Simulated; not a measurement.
# Timings for CH8BFNSi: HF and r²SCAN

CH8BFNSi has 13 atoms, and is taken here with a charge of +1 and with spin multiplicity 1. A run at the r²SCAN-D4/def2-SVP level (114 basis functions) needed 3.9 s, on 2 threads of an AMD EPYC 7R43 (Zen 3). Every run below took under ten seconds.

Neighbour distances include: Si–F 1.72 Å, Si–C 1.93 Å, B–F 1.58 Å, C–N 1.48 Å. Single points, run with an electronic-structure code. Each one ran with 2 threads of an AMD EPYC 7R43 (Zen 3).
- r²SCAN-D4 (def2-SVP, 114 functions; no search from other starts): 3.9 s; energy −511.25080 hartree, HOMO–LUMO gap 6.17 eV
- HF (STO-3G, 37 functions): 0.47 s; energy −503.78218 hartree

No ratio is drawn from the two times, since the runs differ in settings.

The r²SCAN-D4/def2-SVP run was launched with `dft run input.yaml --threads 2 --pin off --max-ram 4350MiB --events-out events.jsonl --progress --plain --runs-dir runs`.

Times are wall-clock times, each measured once on a shared host, where other jobs can slow it. The program was a development build of December 2026, and later builds may differ in speed. Unless noted, its times include a search for a lower state from other starts. Results belong to these settings; their convergence is not shown here.
